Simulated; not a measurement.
# How long does r²SCAN take for Al3BSb2?

The system is a crystal of composition Al3BSb2. A run at the r²SCAN level (6 atoms, 10×10×10 k mesh) finished in 39 s, on 1 thread of an AMD EPYC 9R45 (Zen 5). Every run below took under five minutes.

Cell: 6 atoms, space group Imm2, edges of 7.336 Å, angles of 153.8°, 59.5° and 127.6°, 22.87 Å³ per atom. Single points with forces and stress, run with an electronic-structure code. Settings: a 10×10×10 k mesh; no spin polarisation. Each one ran with 1 thread of an AMD EPYC 9R45 (Zen 5).

| Method | Basis | Gap (eV) | Pressure (GPa) | Largest force (eV/Å) | Wall time | Notes |
| --- | --- | --- | --- | --- | --- | --- |
| PBE | PAW, 420 eV | none | 0.0 | 0.003 | 2.1 min | also bands on a path, DOS, Bader charges, populations and fields on a grid |
| r²SCAN | PAW, 500 eV | none | −1.1 | 0.081 | 39 s |  |

No cost ratio is given, since the runs differ in settings.

The r²SCAN run was launched with `dft run input.yaml --threads 1 --pin off --max-ram 2560MiB --backend cpu --events-out ev --progress --plain --runs-dir out`.

Each time is the wall time of a single run on a host shared with other jobs, which makes it rough. The program was a development build of December 2026, and later builds may differ in speed. Results belong to these settings; their convergence is not shown here.
